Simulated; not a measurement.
# What r²SCAN and CCSD(T) cost for CH4GaSi

CH4GaSi (SMILES [SiH3][CH-][Ga]) has 7 atoms, and is taken here with a charge of −1 and with spin multiplicity 1. A run at the CCSD(T)/def2-SVPD level (114 basis functions) needed 8.4 s, on 2 threads of an Arm Neoverse V1. Every run below took under ten seconds.

Neighbour distances: Ga–C 1.91 Å, Si–C 1.81 Å, Si–H 1.51 to 1.52 Å, C–H 1.10 Å. Single points, computed with an electronic-structure code. Each one ran with 2 threads of an Arm Neoverse V1.

| Method | Basis | Energy (hartree) | Correlation energy (hartree) | HOMO–LUMO gap (eV) | Wall time | Notes |
| --- | --- | --- | --- | --- | --- | --- |
| PBE0 | def2-TZVPD (170 functions) | −2254.44509 | – | 3.70 | 3.9 s | also forces |
| MP2 | def2-TZVPPD (207 functions) | −2252.90002 | −0.52994 | – | 4.5 s | 15 frozen orbitals |
| CCSD(T) | def2-SVPD (114 functions) | −2252.49774 | −0.52043 | – | 8.4 s | 15 frozen orbitals |

No ratio to PBE0/def2-TZVPD is drawn for MP2/def2-TZVPPD or CCSD(T)/def2-SVPD, since the runs differ in settings.

Another geometry was used too. Neighbour distances: Ga–C 1.94 Å, Si–C 1.83 Å, Si–H 1.51 to 1.52 Å, C–H 1.11 Å. Single point, computed with an electronic-structure code. Settings: def2-SVPD (114 functions); no search from other starts. r²SCAN-D4 took 2.0 s on 2 threads of an Arm Neoverse V1. Result: energy −2254.42391 hartree.

The CCSD(T)/def2-SVPD run was launched with `dft run input.yaml --threads 2 --pin off --max-ram 4350MiB --events-out events.jsonl --progress --plain --runs-dir runs`.

Times are wall-clock times, each measured once on a shared host, where other jobs can slow it. The times of the program are those of a development build of December 2026. Unless noted, its times include a search for a lower state from other starts. The results hold for the settings shown, and need not be converged.
